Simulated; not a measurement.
# The cost of calculations on NbN3H6O

NbN3H6O has 11 atoms, and is taken here as neutral and with spin multiplicity 1. A run at the r²SCAN-D4/def2-SVP level (117 basis functions) finished in 3.6 s, on 2 threads of an Arm Neoverse V1.

Neighbour distances include: Nb–O 1.91 Å, Nb–N 2.05 to 2.84 Å, N–O 1.35 Å, N–N 1.40 to 1.41 Å. Single points, run with an electronic-structure code. Each run used 2 threads of an Arm Neoverse V1.

| Method | Basis | Energy (hartree) | HOMO–LUMO gap (eV) | Wall time | Notes |
| --- | --- | --- | --- | --- | --- |
| r²SCAN-D4 | def2-SVP (117 functions) | −299.57824 | 0.83 | 3.6 s | no search from other starts; core potential |
| HF | STO-3G (53 functions) | −3954.43340 | – | 0.70 s |  |

No ratio is drawn from the two times, since the runs differ in settings.

The r²SCAN-D4/def2-SVP run was launched with `dft run input.yaml --threads 2 --pin off --max-ram 5220MiB --events-out events.jsonl --progress --plain --runs-dir runs`.

Each time is the wall time of a single run on a host shared with other jobs, which makes it rough. The program was a development build of December 2026, and later builds may differ in speed. Unless noted, its times include a search for a lower state from other starts. The results hold for the settings shown, and need not be converged.
